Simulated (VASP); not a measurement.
# How long does r²SCAN take for PtCd?

The system is a crystal of composition PtCd. A relaxation of cell and atoms at the r²SCAN level (2 atoms, 18×18×14 k mesh) finished in 32 min in VASP, with 1 MPI rank on an AMD EPYC (Zen 5).

Starting cell: 2 atoms, space group P4/mmm, edges of 2.985, 2.985 and 3.846 Å, angles of 90°, 17.14 Å³ per atom. Relaxations of cell and atoms, computed with VASP 6.6.1. Settings: no spin polarisation.
- PBEsol (plane waves to 500 eV with PAW (Cd, Pt); 16×16×12 mesh): 5.5 min with 1 MPI rank on an Intel Xeon; relaxed volume 16.73 Å³/atom, no gap
- r²SCAN (plane waves to 550 eV with PAW (Cd, Pt); 18×18×14 mesh): 32 min with 1 MPI rank on an AMD EPYC (Zen 5); relaxed volume 17.16 Å³/atom, no gap

No ratio is drawn from the two times, since the runs differ in hardware and settings. The time of r²SCAN includes a first relaxation with PBE, which took 5.9 min.

Each step of the r²SCAN run was launched with `mpirun -np 1 vasp_std > vasp.out`.

Times are wall-clock times, each measured once on a host shared with other jobs, which makes it rough. The results hold for the settings shown, and need not be converged.
